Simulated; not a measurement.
# Timings for CBF3O: PBE, PBE0 and more

CBF3O has 6 atoms, and is taken here as neutral and with spin multiplicity 3, which need not be its ground state. A run at the PBE0-D4/def2-TZVP level (186 basis functions) took 20 s, on 4 threads of an Arm Neoverse V2.

Neighbour distances: B–F 1.32 Å, C–O 1.13 Å. No bond of normal length joins BF3 and CO, which come within 2.66 Å. Single points, computed with an electronic-structure code. Settings: def2-TZVP (186 functions); unrestricted; no search from other starts. Each run used 4 threads of an Arm Neoverse V2.

| Method | Energy (hartree) | Wall time | Notes |
| --- | --- | --- | --- |
| PBE-D4 | −437.39998 | 11 s | started from an earlier run |
| r²SCAN-D4 | −437.65545 | 26 s | started from an earlier run |
| PBE0-D4 | −437.39969 | 20 s |  |

No ratio to PBE-D4 is drawn for r²SCAN-D4 or PBE0-D4, because of different settings or a start from an earlier run.

The PBE0-D4 run was launched with `dft run in.yaml --threads 4 --pin off --events-out ev --progress --plain --max-ram 3916MiB`.

Each time is the wall time of a single run on a shared host, where other jobs can slow it. The program was a development build of December 2026, and later builds may differ in speed. The results hold for the settings shown, and need not be converged.
